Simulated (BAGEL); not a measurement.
The cost of calculations on C2H4P2

C2H4P2 (SMILES C=CP=P) has 8 atoms, and is taken here as neutral and with spin multiplicity 1. A run at the B3LYP/def2-SVP level (84 basis functions) finished in 7.8 s in BAGEL, on 1 thread of an Arm Neoverse V2. Every run below took under ten seconds.

Neighbour distances include: P–P 2.03 Å, C–P 1.81 Å, C–C 1.33 Å, P–H 1.40 Å. Single points, computed with BAGEL 1.2.2. Settings: def2-SVP (84 functions); density fitting with qzvpp-jkfit. Hardware for each run: 1 thread of an Arm Neoverse V2.

Method  Energy (hartree)  HOMO–LUMO gap (eV)  Dipole (D)  Wall time
HF      −759.21325        9.11                1.20        1.6 s
B3LYP   −761.03901        3.78                1.06        7.8 s
PBE0    −760.64598        4.14                1.11        7.2 s

No ratio to HF is drawn for B3LYP or PBE0, because of a very short run.

The B3LYP run was launched with:
    BAGEL_NUM_THREADS=1 BAGEL job.json > job.out

Times are wall-clock times, each measured once on a shared host, where other jobs can slow it. The results hold for the settings shown, and need not be converged.
